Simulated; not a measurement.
AlNHOCl at 2 levels of theory: results, times and hardware

AlNHOCl has 5 atoms, and is taken here as neutral and with spin multiplicity 1. A run at the r²SCAN-D4/def2-SVP level (69 basis functions) finished in 1.6 s, on 1 thread of an Arm Neoverse V2.

Neighbour distances include: Al–Cl 2.02 Å, Al–O 1.86 Å, Al–N 1.71 Å, N–O 1.61 Å. Single points, computed with an electronic-structure code. Hardware for each run: 1 thread of an Arm Neoverse V2.

Method     Basis                    Energy (hartree)  HOMO–LUMO gap (eV)  Wall time  Notes
r²SCAN-D4  def2-SVP (69 functions)  −832.70157        2.11                1.6 s      no search from other starts
HF         STO-3G (29 functions)    −821.70273        –                   0.12 s

No cost ratio is given, since the runs differ in settings.

The r²SCAN-D4/def2-SVP run was launched with:
    dft run input.yaml --threads 1 --pin off --max-ram 2610MiB --events-out events.jsonl --progress --plain --runs-dir runs

Each time is the wall time of a single run on a shared host, where other jobs can slow it. The program was a development build of December 2026, and later builds may differ in speed. Unless noted, its times include a search for a lower state from other starts. The results hold for the settings shown, and need not be converged.
